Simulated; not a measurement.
# The cost of calculations on CH9B2InOSi

CH9B2InOSi has 15 atoms, and is taken here with a charge of +1 and with spin multiplicity 2. A run at the CCSD(T)/def2-TZVPP level (342 basis functions) took 84 s, on one NVIDIA H100 GPU and 2 threads of an AMD EPYC 7R13 (Zen 3). Every run below took under five minutes.

Neighbour distances include: In–Si 2.57 Å, In–O 2.60 Å, Si–C 1.92 Å, C–O 1.45 Å. Single points, run with an electronic-structure code. Settings: unrestricted; core potential. Hardware for each run: one NVIDIA H100 GPU and 2 threads of an AMD EPYC 7R13 (Zen 3).

| Method | Basis | Energy (hartree) | Correlation energy (hartree) | Wall time | Notes |
| --- | --- | --- | --- | --- | --- |
| PBE-D4 | def2-TZVPP (342 functions) | −647.41191 | – | 8.0 s |  |
| r²SCAN-D4 | def2-TZVPP (342 functions) | −647.72885 | – | 9.0 s |  |
| B3LYP-D4 | def2-TZVPP (342 functions) | −647.90730 | – | 6.5 s |  |
| PBE0-D4 | def2-TZVPP (342 functions) | −647.45728 | – | 7.0 s |  |
| ωB97M-V | def2-TZVPP (342 functions) | −647.61354 | – | 8.6 s |  |
| B2PLYP | def2-TZVPP (342 functions) | −647.29480 | – | 9.0 s | 13 frozen orbitals |
| MP2 | def2-QZVPP (650 functions) | −646.47344 | −1.22779 | 9.0 s | 13 frozen orbitals |
| CCSD(T) | def2-TZVPP (342 functions) | −646.31950 | −1.09272 | 84 s | 13 frozen orbitals |

No ratio to PBE-D4/def2-TZVPP is drawn for the higher levels, because of different settings or searches for a lower state.

The CCSD(T)/def2-TZVPP run was launched with `dft run in.yaml --threads 2 --pin off --events-out ev --progress --plain --max-ram 22528MiB --backend cuda --devices 0, --max-vram 18GiB`.

Each time is the wall time of a single run on a host shared with other jobs, which makes it rough. Other jobs may have used the GPU too. The times of the program are those of a development build of December 2026. Unless noted, its times include a search for a lower state from other starts. Results belong to these settings; their convergence is not shown here.
